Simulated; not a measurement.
# ZrNi4Zn: results and run times by method

The system is a crystal of composition ZrNi4Zn. A relaxation of the atoms at the r²SCAN level (6 atoms, 10×10×10 k mesh) took 3.0 min, on 1 thread of an Arm Neoverse V2. Every run below took under five minutes.

Starting cell: 6 atoms, space group F-43m, edges of 4.803 Å, angles of 60°, 13.06 Å³ per atom. Relaxations of the atoms, computed with an electronic-structure code. Settings: a 10×10×10 k mesh; no spin polarisation.

| Method | Basis | Gap (eV) | Wall time | Hardware |
| --- | --- | --- | --- | --- |
| PBEsol | PAW, 420 eV | none | 57 s | 1 thread, Intel Xeon Platinum 8488C (Sapphire Rapids) |
| r²SCAN | PAW, 500 eV | none | 3.0 min | 1 thread, Arm Neoverse V2 |

No cost ratio is given, since the runs differ in hardware and settings.

The r²SCAN run was launched with `dft run input.yaml --threads 1 --pin off --max-ram 2560MiB --backend cpu --events-out ev --progress --plain --runs-dir out`.

Times are wall-clock times, each measured once on a shared host, where other jobs can slow it. The program was a development build of December 2026, and later builds may differ in speed. Results belong to these settings; their convergence is not shown here.
